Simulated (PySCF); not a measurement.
# Timings for C7H13O2: ωB97X and HSE06

C7H13O2 (SMILES CC([O-])(O)C1CCCC1) has 22 atoms, and is taken here with a charge of −1 and with spin multiplicity 1. A run at the HSE06/ma-def2-SVP level (227 basis functions) finished in 50 s in PySCF, on 1 thread of an Arm Neoverse V1. Every run below took under a minute.

Neighbour distances: C–O 1.31 to 1.49 Å, C–C 1.52 to 1.57 Å, O–H 0.97 Å, C–H 1.10 to 1.11 Å. Single points, run with PySCF 2.14.0 (with in-house routines). Settings: ma-def2-SVP (227 functions); density fitting. Hardware for each run: 1 thread of an Arm Neoverse V1.

| Method | Energy (hartree) | HOMO–LUMO gap (eV) | Wall time |
| --- | --- | --- | --- |
| HSE06 | −424.30027 | 3.28 | 50 s |
| ωB97X-D3(BJ) | −424.94539 | 7.65 | 21 s |

Each time is the wall time of a single run on a host shared with other jobs, which makes it rough. Results belong to these settings; their convergence is not shown here.
